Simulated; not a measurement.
# What r²SCAN and CCSD(T) cost for C4H4F4

C4H4F4 (SMILES CC=C(F)C(F)(F)F) has 12 atoms, and is taken here as neutral and with spin multiplicity 1. A run at the CCSD(T)/def2-SVP level (132 basis functions) finished in 33 s, on 4 threads of an Arm Neoverse V1. Every run below took under a minute.

Neighbour distances: C–F 1.33 to 1.35 Å, C–C 1.33 to 1.52 Å, C–H 1.10 Å. Single points, run with an electronic-structure code. Each one ran with 4 threads of an Arm Neoverse V1.
- MP2 (def2-TZVPP, 304 functions; 8 frozen orbitals): 7.8 s; energy −553.40345 hartree, correlation energy −1.63385 hartree
- CCSD(T) (def2-SVP, 132 functions; 8 frozen orbitals): 33 s; energy −552.43642 hartree, correlation energy −1.33842 hartree

No ratio is drawn from the two times, since the runs differ in settings.

Another geometry was used too. Neighbour distances: C–F 1.33 to 1.35 Å, C–C 1.32 to 1.51 Å, C–H 1.08 to 1.09 Å. Single point, computed with an electronic-structure code. Settings: def2-SVP (132 functions); no search from other starts. r²SCAN-D4 took 2.0 s on 4 threads of an Arm Neoverse V1. Result: energy −553.50649 hartree.

The CCSD(T)/def2-SVP run was launched with `dft run input.yaml --threads 4 --pin off --max-ram 7830MiB --events-out events.jsonl --progress --plain --runs-dir runs`.

Each time is the wall time of a single run on a host shared with other jobs, which makes it rough. The times of the program are those of a development build of December 2026. Unless noted, its times include a search for a lower state from other starts. Results belong to these settings; their convergence is not shown here.
